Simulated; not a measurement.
# What r²SCAN and CCSD(T) cost for C5H11N2

C5H11N2 (SMILES C=[N+](C)CCC=N) has 18 atoms, and is taken here with a charge of +1 and with spin multiplicity 1. A run at the CCSD(T)/def2-SVP level (153 basis functions) needed 39 s, on 4 threads of an Arm Neoverse V1. Every run below took under a minute.

Neighbour distances: C–N 1.27 to 1.50 Å, C–C 1.51 to 1.52 Å, N–H 1.03 Å, C–H 1.09 to 1.10 Å. Single points, run with an electronic-structure code. Each one ran with 4 threads of an Arm Neoverse V1.

| Method | Basis | Energy (hartree) | Correlation energy (hartree) | Wall time | Notes |
| --- | --- | --- | --- | --- | --- |
| MP2 | def2-TZVPP (371 functions) | −305.74230 | −1.23428 | 11 s | 7 frozen orbitals |
| CCSD(T) | def2-SVP (153 functions) | −305.29474 | −1.12500 | 39 s | 7 frozen orbitals |

No cost ratio is given, since the runs differ in settings.

Another geometry was used too. Neighbour distances: C–N 1.25 to 1.45 Å, C–C 1.50 to 1.54 Å, N–H 1.02 Å, C–H 1.08 to 1.10 Å. Single point, computed with an electronic-structure code. Settings: def2-SVP (153 functions); no search from other starts. r²SCAN-D4 took 2.3 s on 4 threads of an Arm Neoverse V1. Result: energy −305.96376 hartree.

The CCSD(T)/def2-SVP run was launched with `dft run input.yaml --threads 4 --pin off --max-ram 7830MiB --events-out events.jsonl --progress --plain --runs-dir runs`.

Times are wall-clock times, each measured once on a host shared with other jobs, which makes it rough. The program was a development build of December 2026, and later builds may differ in speed. Unless noted, its times include a search for a lower state from other starts. The results hold for the settings shown, and need not be converged.
